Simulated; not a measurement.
# Timings for ZnHOCl2: PBE and B3LYP

ZnHOCl2 has 5 atoms, and is taken here as neutral and with spin multiplicity 2. A geometry optimisation at the B3LYP-D4/def2-SVP level (86 basis functions) needed 57 s, on 2 threads of an Intel Xeon 6975P-C (Granite Rapids). Every run below took under five minutes.

Neighbour distances at the start: Zn–Cl 2.20 Å, Zn–O 1.77 Å, O–H 0.97 Å. No bond of normal length joins ZnHOCl and Cl, which come within 3.23 Å. Geometry optimisation, computed with an electronic-structure code. Settings: def2-SVP (86 functions); unrestricted. B3LYP-D4 took 57 s on 2 threads of an Intel Xeon 6975P-C (Granite Rapids). Result: energy −2775.12670 hartree, dipole 1.35 D.

Neighbour distances at the start: Zn–Cl 2.20 Å, Zn–O 1.78 Å, O–H 0.98 Å. No bond of normal length joins ZnHOCl and Cl, which come within 3.23 Å. Geometry optimisation, run with an electronic-structure code. Settings: def2-SVP (86 functions); unrestricted. PBE-D4 took 78 s on 2 threads of an AMD EPYC 7R32 (Zen 2). Result: energy −2774.32457 hartree, dipole 2.50 D.

The B3LYP-D4 run was launched with `dft run input.yaml --threads 2 --pin off --max-ram 3072MiB --backend cpu --events-out ev --progress --plain --runs-dir out`.

Times are wall-clock times, each measured once on a host shared with other jobs, which makes it rough. The program was a development build of December 2026, and later builds may differ in speed. Unless noted, its times include a search for a lower state from other starts. The results hold for the settings shown, and need not be converged.
